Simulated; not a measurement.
# What r²SCAN and CCSD(T) cost for C4H5NO3

C4H5NO3 (SMILES CC(=O)N=CC(=O)O) has 13 atoms, and is taken here as neutral and with spin multiplicity 1. A run at the CCSD(T)/def2-SVP level (137 basis functions) needed 35 s, on 4 threads of an Arm Neoverse V1. Every run below took under a minute.

Neighbour distances include: C–O 1.20 to 1.33 Å, C–N 1.26 to 1.41 Å, C–C 1.50 to 1.51 Å, O–H 0.97 Å. Single points, computed with an electronic-structure code. Each run used 4 threads of an Arm Neoverse V1.

| Method | Basis | Energy (hartree) | Correlation energy (hartree) | Wall time | Notes |
| --- | --- | --- | --- | --- | --- |
| MP2 | def2-TZVPP (318 functions) | −435.11955 | −1.52102 | 8.4 s | 8 frozen orbitals |
| CCSD(T) | def2-SVP (137 functions) | −434.39345 | −1.30686 | 35 s | 8 frozen orbitals |

No ratio is drawn from the two times, since the runs differ in settings.

Another geometry was used too. Neighbour distances include: C–O 1.20 to 1.33 Å, C–N 1.25 to 1.37 Å, C–C 1.50 to 1.51 Å, O–H 0.97 Å. Single point, run with an electronic-structure code. Settings: def2-SVP (137 functions); no search from other starts. r²SCAN-D4 took 1.8 s on 4 threads of an Arm Neoverse V1. Result: energy −435.30101 hartree.

The CCSD(T)/def2-SVP run was launched with `dft run input.yaml --threads 4 --pin off --max-ram 7830MiB --events-out events.jsonl --progress --plain --runs-dir runs`.

Each time is the wall time of a single run on a shared host, where other jobs can slow it. The program was a development build of December 2026, and later builds may differ in speed. Unless noted, its times include a search for a lower state from other starts. The results hold for the settings shown, and need not be converged.
